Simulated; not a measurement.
# How long does HSE06 take for In33P31?

The system is a supercell of composition In33P31. A run at the HSE06 level (64 atoms, 1×1×1 shifted k mesh) needed 28 s, on one NVIDIA GB200 GPU and 8 threads of an Arm Neoverse V2.

Cell: 64 atoms, edges of 11.756 Å, angles of 90°, 25.39 Å³ per atom. Single point with forces, populations and analysis of states, run with an electronic-structure code. Settings: plane waves to 420 eV with PAW; a 1×1×1 shifted k mesh; no spin polarisation; symmetry off. HSE06 took 28 s on one NVIDIA GB200 GPU and 8 threads of an Arm Neoverse V2. Result: gap 0.60 eV, largest force 0.200 eV/Å.

Starting cell: 64 atoms, edges of 11.756 Å, angles of 90°, 25.39 Å³ per atom. Its atoms' positions may differ from those above. Relaxation of the atoms, run with an electronic-structure code. Further output: populations. Settings: plane waves to 420 eV with PAW; a 1×1×1 shifted k mesh; no spin polarisation; symmetry off. PBEsol took 8.1 s on one NVIDIA GB200 GPU and 8 threads of an Arm Neoverse V2. Result: gap 0.20 eV.

The HSE06 run was launched with `dft run in.yaml --threads 8 --pin off --max-ram 118750MiB --runs-dir r --events-out ev --progress --plain --backend cuda --devices 0, --max-vram 170GiB`.

Times are wall-clock times, each measured once on a host shared with other jobs, which makes it rough. Other jobs may have used the GPU too. The program was a development build of December 2026, and later builds may differ in speed. Gaps lie between the cell's highest filled and lowest empty level on the k mesh. Results belong to these settings; their convergence is not shown here.
